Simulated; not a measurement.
# What r²SCAN and HSE06 cost for Ga32P31N

The system is a periodic cell of composition Ga32P31N. A run at the HSE06 level (64 atoms, 1×1×1 k mesh) finished in 29 s, on one NVIDIA GB300 GPU and 8 threads of an Arm Neoverse V2. Every run below took under a minute.

Cell: 64 atoms, space group P-43m, edges of 10.817 Å, angles of 90°, 19.78 Å³ per atom. Single points with forces, populations and analysis of states, computed with an electronic-structure code. Settings: a 1×1×1 k mesh; no spin polarisation. Each run used one NVIDIA GB300 GPU and 8 threads of an Arm Neoverse V2.

| Method | Basis | Gap (eV) | Largest force (eV/Å) | Wall time |
| --- | --- | --- | --- | --- |
| r²SCAN | PAW, 500 eV | 1.29 | 0.075 | 4.4 s |
| HSE06 | PAW, 420 eV | 1.81 | 0.053 | 29 s |

No ratio is drawn from the two times, since the runs differ in settings.

The HSE06 run was launched with `dft run in.yaml --threads 8 --pin off --max-ram 118750MiB --runs-dir r --events-out ev --progress --plain --backend cuda --devices 0,`.

Times are wall-clock times, each measured once on a host shared with other jobs, which makes it rough. Other jobs may have used the GPU too. The times of the program are those of a development build of December 2026. Gaps are read on the k mesh, which can miss the band edges. The results hold for the settings shown, and need not be converged.
